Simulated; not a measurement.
# How long does HSE06 take for W18S36F?

The system is a supercell of composition W18S36F. A run at the HSE06 level (55 atoms, 1×1×1 shifted k mesh) took 4.3 min, on 8 threads of an Intel Xeon 6975P-C (Granite Rapids). Every run below took under five minutes.

Cell: 55 atoms, edges of 9.381, 9.381 and 12.165 Å, angles of 90°, 90° and 120°, 16.86 Å³ per atom. Single points with forces, run with an electronic-structure code. Settings: a 1×1×1 shifted k mesh; spin-polarised; total moment held. Each one ran with 8 threads of an Intel Xeon 6975P-C (Granite Rapids).
- LDA (plane waves to 420 eV with PAW (an earlier set)): 20 s; gap 0.26 eV, largest force 0.466 eV/Å, net moment 1.00 μB
- PBEsol (plane waves to 420 eV with PAW (an earlier set)): 17 s; gap 0.32 eV, largest force 0.267 eV/Å, net moment 1.00 μB
- r²SCAN (plane waves to 500 eV with PAW (an earlier set)): 33 s; gap 0.63 eV, largest force 0.342 eV/Å, net moment 1.00 μB
- HSE06 (plane waves to 420 eV with PAW (an earlier set)): 4.3 min; gap 1.23 eV, largest force 0.573 eV/Å, net moment 1.00 μB

No ratio to LDA is drawn for r²SCAN or HSE06, because of different settings or searches for a lower state. From LDA to HSE06 the gap goes from 0.26 to 1.23 eV.

The HSE06 run was launched with `dft run input.yaml --threads 8 --pin off --max-ram 18841MiB --backend cpu --events-out ev --progress --plain --runs-dir out`.

Each time is the wall time of a single run on a host shared with other jobs, which makes it rough. The program was a development build of December 2026, and later builds may differ in speed. With spin, its times can include a search for a lower state. Gaps lie between the cell's highest filled and lowest empty level on the k mesh. The 1×1×1 mesh is coarse, and a denser one would cost more. The results hold for the settings shown, and need not be converged.
